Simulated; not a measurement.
Cd2Se5 at 2 levels of theory: results, times and hardware

The system is a crystal of composition Cd2Se5. A run at the r²SCAN level (7 atoms, 6×6×8 k mesh) needed 51 s, on 1 thread of an AMD EPYC 9R45 (Zen 5), building on an earlier run. Every run below took under five minutes.

Cell: 7 atoms, space group Cm, edges of 6.339, 6.339 and 6.083 Å, angles of 118.3°, 118.3° and 73.9°, 27.03 Å³ per atom. Single points, run with an electronic-structure code. Settings: a 6×6×8 k mesh; no spin polarisation; started from an earlier run. Each run used 1 thread of an AMD EPYC 9R45 (Zen 5).

Method  Basis        Gap (eV)  Wall time  Notes
PBE     PAW, 420 eV  0.30      77 s       also bands on a path
r²SCAN  PAW, 500 eV  0.57      51 s       also analysis of states

No ratio is drawn from the two times, since the runs differ in settings.

The r²SCAN run was launched with:
    dft run input.yaml --threads 1 --pin off --max-ram 2560MiB --backend cpu --events-out ev --progress --plain --runs-dir out

Each time is the wall time of a single run on a host shared with other jobs, which makes it rough. The program was a development build of December 2026, and later builds may differ in speed. Gaps are read on the k mesh, which can miss the band edges. Results belong to these settings; their convergence is not shown here.
